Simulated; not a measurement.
# Timings for Al6As: PBE and PBE0

Al6As has 7 atoms, and is taken here with a charge of −1 and with spin multiplicity 1. A run at the PBE0-D4/def2-TZVPD level (312 basis functions) finished in 17 s, on 4 threads of an Arm Neoverse V2, building on an earlier run.

Neighbour distances: Al–As 2.40 to 2.91 Å, Al–Al 2.58 to 2.92 Å. Single points, run with an electronic-structure code. Settings: def2-TZVPD (312 functions); no search from other starts; started from an earlier run. Each one ran with 4 threads of an Arm Neoverse V2.

| Method | Energy (hartree) | HOMO–LUMO gap (eV) | Wall time |
| --- | --- | --- | --- |
| PBE-D4 | −3689.54562 | 0.73 | 8.0 s |
| PBE0-D4 | −3689.71566 | 1.88 | 17 s |

No ratio is drawn from the two times, because of a start from an earlier run.

The PBE0-D4 run was launched with `dft run in.yaml --threads 4 --pin off --events-out ev --progress --plain --max-ram 4787MiB`.

Times are wall-clock times, each measured once on a host shared with other jobs, which makes it rough. The program was a development build of December 2026, and later builds may differ in speed. Results belong to these settings; their convergence is not shown here.
